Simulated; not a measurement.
# The cost of calculations on C2H10AlNSi

C2H10AlNSi (SMILES C[NH][Al]([CH3])[SiH3]) has 15 atoms, and is taken here as neutral and with spin multiplicity 1. A run at the CCSD(T)/def2-TZVPP level (317 basis functions) finished in 23 min, on 4 threads of an Arm Neoverse V1.

Neighbour distances include: Al–Si 2.46 Å, Al–N 1.77 Å, Al–C 1.95 Å, C–N 1.45 Å. Single points, computed with an electronic-structure code. Hardware for each run: 4 threads of an Arm Neoverse V1.

| Method | Basis | Energy (hartree) | Correlation energy (hartree) | HOMO–LUMO gap (eV) | Dipole (D) | Wall time | Notes |
| --- | --- | --- | --- | --- | --- | --- | --- |
| PBE-D4 | def2-TZVPP (317 functions) | −668.53611 | – | 4.03 | 1.81 | 3.8 s | also forces |
| r²SCAN-D4 | def2-TZVPP (317 functions) | −668.86895 | – | 4.47 | 1.78 | 7.5 s | also forces |
| B3LYP-D4 | def2-TZVPP (317 functions) | −669.07870 | – | 5.66 | 1.76 | 8.5 s | also forces |
| PBE0-D4 | def2-TZVPP (317 functions) | −668.60926 | – | 6.03 | – | 4.8 s |  |
| ωB97X-V | def2-TZVPP (317 functions) | −668.87897 | – | 10.35 | – | 13 s |  |
| B2PLYP | def2-TZVPP (317 functions) | −668.64006 | – | – | – | 9.5 s | 13 frozen orbitals |
| MP2 | def2-QZVPP (611 functions) | −667.81178 | −0.82977 | – | – | 53 s | 13 frozen orbitals |
| CCSD(T) | def2-TZVPP (317 functions) | −667.83395 | −0.87470 | – | – | 23 min | 13 frozen orbitals |

At the same numerical settings on the same kind of machine, r²SCAN-D4/def2-TZVPP took about 2.0 times as long as PBE-D4/def2-TZVPP, and B3LYP-D4/def2-TZVPP about 2.2 times. No ratio to PBE-D4/def2-TZVPP is drawn for the other higher levels, since the runs differ in settings.

The CCSD(T)/def2-TZVPP run was launched with `dft run in.yaml --threads 4 --pin off --events-out ev --progress --plain --max-ram 10444MiB`.

Times are wall-clock times, each measured once on a host shared with other jobs, which makes it rough. The times of the program are those of a development build of December 2026. Unless noted, its times include a search for a lower state from other starts. The results hold for the settings shown, and need not be converged.
